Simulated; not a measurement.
# The cost of calculations on C4H7Ga

C4H7Ga (SMILES C#C[CH2][GaH][CH3]) has 12 atoms, and is taken here as neutral and with spin multiplicity 3, which need not be its ground state. A run at the B2PLYP/aug-cc-pVDZ level (191 basis functions) needed 27 s, on 4 threads of an Arm Neoverse V2. Every run below took under five minutes.

Neighbour distances: Ga–C 1.96 to 2.00 Å, C–C 1.20 to 1.44 Å, Ga–H 1.58 Å, C–H 1.06 to 1.10 Å. Single point with forces, computed with an electronic-structure code. Settings: aug-pcseg-2 (404 functions); unrestricted. r²SCANh-D4 took 2.4 min on 4 threads of an Arm Neoverse V2. Result: energy −2081.21769 hartree, dipole 4.86 D.

Another geometry was used too. Neighbour distances: Ga–C 1.85 to 2.04 Å, C–C 1.16 to 1.35 Å, Ga–H 1.52 Å, C–H 1.12 to 1.34 Å. The geometry need not be a minimum. Single point, run with an electronic-structure code. Settings: aug-cc-pVDZ (191 functions); unrestricted. B2PLYP (13 frozen orbitals) took 27 s on 4 threads of an Arm Neoverse V2. Result: energy −2080.57092 hartree.

The B2PLYP/aug-cc-pVDZ run was launched with `dft run in.yaml --threads 4 --pin off --events-out ev --progress --plain --max-ram 10444MiB`.

Each time is the wall time of a single run on a shared host, where other jobs can slow it. The program was a development build of December 2026, and later builds may differ in speed. Unless noted, its times include a search for a lower state from other starts. The results hold for the settings shown, and need not be converged.
